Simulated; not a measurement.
# Timings for Zn4H16Te4: PBE, RPA@PBE and more

Zn4H16Te4 has 24 atoms, and is taken here as neutral and with spin multiplicity 1. A run at the RPA@PBE/def2-SVP level (308 basis functions) took 38 s, on 4 threads of an Arm Neoverse V2, building on an earlier run. Every run below took under five minutes.

Neighbour distances: Zn–Te 3.03 Å, Te–H 1.68 Å, Zn–H 1.56 to 1.58 Å. Single points, computed with an electronic-structure code. Settings: no search from other starts. Each run used 4 threads of an Arm Neoverse V2.

| Method | Basis | Energy (hartree) | Correlation energy (hartree) | HOMO–LUMO gap (eV) | Dipole (D) | Wall time | Notes |
| --- | --- | --- | --- | --- | --- | --- | --- |
| PBE-D4 | def2-SVP (308 functions) | −8196.88892 | – | 3.45 | – | 10 s | core potential; started from an earlier run |
| r²SCAN-D4 | def2-SVP (308 functions) | −8198.39655 | – | 3.80 | – | 24 s | core potential; started from an earlier run |
| HF | STO-3G (196 functions) | −33226.08275 | – | 6.63 | – | 2.6 min |  |
| PBE0-D4 | def2-SVP (308 functions) | −8197.08429 | – | 5.27 | 0.03 | 31 s | core potential; started from an earlier run; also forces |
| MP2 | def2-SVP (308 functions) | −8189.11321 | −1.85452 | – | – | 33 s | 52 frozen orbitals; core potential; started from an earlier run |
| RPA@PBE | def2-SVP (308 functions) | −8189.85530 | −2.75249 | – | – | 38 s | 52 frozen orbitals; core potential; started from an earlier run |

No ratio to PBE-D4/def2-SVP is drawn for the higher levels, because of different settings or a start from an earlier run.

The RPA@PBE/def2-SVP run was launched with `dft run in.yaml --threads 4 --pin off --events-out ev --progress --plain --max-ram 6963MiB`.

Each time is the wall time of a single run on a host shared with other jobs, which makes it rough. The times of the program are those of a development build of December 2026. The results hold for the settings shown, and need not be converged.
